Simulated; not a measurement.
# C10H20CoN2O4: results and run times by method

C10H20CoN2O4 has 37 atoms, and is taken here with a charge of +1 and with spin multiplicity 3, which need not be its ground state. A run at the RPA@PBE/def2-SVP level (355 basis functions) finished in 9.0 s, on one NVIDIA H100 GPU and 2 threads of an AMD EPYC 7R13 (Zen 3), building on an earlier run. Every run below took under a minute.

Neighbour distances include: Co–O 1.97 Å, Co–N 1.94 Å, C–O 1.28 Å, C–C 1.41 to 1.50 Å. Single points, computed with an electronic-structure code. Settings: unrestricted; no search from other starts; started from an earlier run. Each run used one NVIDIA H100 GPU and 2 threads of an AMD EPYC 7R13 (Zen 3).

| Method | Basis | Energy (hartree) | Correlation energy (hartree) | Wall time | Notes |
| --- | --- | --- | --- | --- | --- |
| PBE-D4 | def2-TZVP (661 functions) | −2185.39233 | – | 6.5 s | density fitting |
| r²SCAN-D4 | def2-TZVP (661 functions) | −2186.12135 | – | 9.0 s | density fitting |
| HF | def2-TZVP (661 functions) | −2180.27107 | – | 8.1 s | density fitting |
| PBE0-D4 | def2-TZVP (661 functions) | −2185.40392 | – | 12 s | density fitting |
| r²SCANh-D4 | def2-TZVP (661 functions) | −2186.04522 | – | 11 s | density fitting |
| ωB97M-V | def2-TZVP (661 functions) | −2186.12903 | – | 18 s | density fitting |
| MP2 | def2-SVP (355 functions) | −2181.96607 | −2.78227 | 9.5 s | 21 frozen orbitals |
| RPA@PBE | def2-SVP (355 functions) | −2183.40423 | −4.53515 | 9.0 s | 21 frozen orbitals |

No ratio to PBE-D4/def2-TZVP is drawn for the higher levels, because of different settings or a start from an earlier run. ⟨S²⟩ of the unrestricted determinant reaches 2.20, against 2.00 for a pure spin state.

The RPA@PBE/def2-SVP run was launched with `dft run in.yaml --threads 2 --pin off --events-out ev --progress --plain --max-ram 22528MiB --backend cuda --devices 0, --max-vram 18GiB`.

Times are wall-clock times, each measured once on a host shared with other jobs, which makes it rough. Other jobs may have used the GPU too. The program was a development build of December 2026, and later builds may differ in speed. The results hold for the settings shown, and need not be converged.
